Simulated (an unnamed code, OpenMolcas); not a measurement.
# GaSiH4O: results and run times by method

GaSiH4O has 7 atoms, and is taken here with a charge of +1 and with spin multiplicity 1. A run at the CCSD(T)/cc-pVDZ level (79 basis functions) finished in 16 s in the unnamed code, on 1 thread of an Arm Neoverse V1.

Neighbour distances: Ga–O 1.79 Å, Si–O 1.63 Å, Ga–H 1.60 Å, Si–H 1.49 Å. Single points, run with the unnamed code. Settings: cc-pVDZ (79 functions). Each one ran with 1 thread of an Arm Neoverse V1.

| Method | Energy (hartree) | Correlation energy (hartree) | HOMO–LUMO gap (eV) | Wall time | Notes |
| --- | --- | --- | --- | --- | --- |
| BLYP | −2291.70102 | – | 0.93 | 7.2 s |  |
| PBE | −2291.11725 | – | 0.98 | 7.8 s |  |
| r²SCAN | −2291.56406 | – | 1.22 | 14 s |  |
| HF | −2289.06993 | – | 8.70 | 3.3 s |  |
| B3LYP | −2291.71755 | – | 2.31 | 8.7 s |  |
| PBE0 | −2291.18241 | – | 2.74 | 8.7 s |  |
| ωB97M-V | −2291.48583 | – | 6.79 | 75 s |  |
| B2PLYP | −2291.04506 | – | – | 13 s | 15 frozen orbitals |
| MP2 | −2289.42805 | −0.35812 | – | 3.9 s | 15 frozen orbitals |
| RPA@PBE | −2289.65014 | −0.64110 | – | 14 s | 15 frozen orbitals |
| CCSD(T) | −2289.47288 | −0.40295 | – | 16 s | 15 frozen orbitals |

With matching settings and hardware, r²SCAN took about 2.0 times as long as BLYP. No ratio to BLYP is drawn for the other higher levels, because of different settings, searches for a lower state or possibly different loads on the hosts. MP2 gives 89 % of the correlation energy of CCSD(T).

The geometry is the same as above. Single points, computed with OpenMolcas 26.06. Settings: cc-pVDZ (79 functions). Hardware for each run: 1 thread of an AMD EPYC 7R43 (Zen 3).

| Method | Energy (hartree) | Correlation energy (hartree) | HOMO–LUMO gap (eV) | Notes |
| --- | --- | --- | --- | --- |
| PBE | −2291.11725 | – | 0.98 |  |
| r²SCAN | −2291.56400 | – | 1.22 |  |
| HF | −2289.06993 | – | 8.70 |  |
| PBE0 | −2291.18241 | – | 2.74 |  |
| B2PLYP | −2291.04506 | – | – | 15 frozen orbitals |
| MP2 | −2289.42805 | −0.35812 | – | 15 frozen orbitals |
| CCSD(T) | −2289.47288 | −0.40295 | – | 15 frozen orbitals |

MP2 gives 89 % of the correlation energy of CCSD(T).

The CCSD(T) (unnamed code) run was launched with `dft run run.yaml --threads 1 --pin off --max-ram 3480MiB --events-out events.jsonl --progress --plain --runs-dir runs`.

Each time is the wall time of a single run on a shared host, where other jobs can slow it. The times of the unnamed code are those of a development build of December 2026. Unless noted, its times include a search for a lower state from other starts. The results hold for the settings shown, and need not be converged.
